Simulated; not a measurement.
# C3H7In: results and run times by method

C3H7In has 11 atoms, and is taken here with a charge of −1 and with spin multiplicity 2. A run at the r²SCAN50/x2c-TZVPPall level (251 basis functions) took 20 s, on 4 threads of an Arm Neoverse V1.

Neighbour distances: In–C 2.21 to 2.54 Å, C–C 1.35 to 1.47 Å, In–H 1.72 Å, C–H 1.08 to 1.09 Å. Single points, computed with an electronic-structure code. Settings: unrestricted. Each run used 4 threads of an Arm Neoverse V1.
- BHLYP-D4 (def2-mTZVPP, 128 functions; core potential): 3.6 s; energy −308.47110 hartree
- r²SCAN50 (x2c-TZVPPall, 251 functions): 20 s; energy −5999.47413 hartree

No cost ratio is given, since the runs differ in settings.

The r²SCAN50/x2c-TZVPPall run was launched with `dft run in.yaml --threads 4 --pin off --events-out ev --progress --plain --max-ram 10444MiB`.

Each time is the wall time of a single run on a host shared with other jobs, which makes it rough. The program was a development build of December 2026, and later builds may differ in speed. Unless noted, its times include a search for a lower state from other starts. The results hold for the settings shown, and need not be converged.
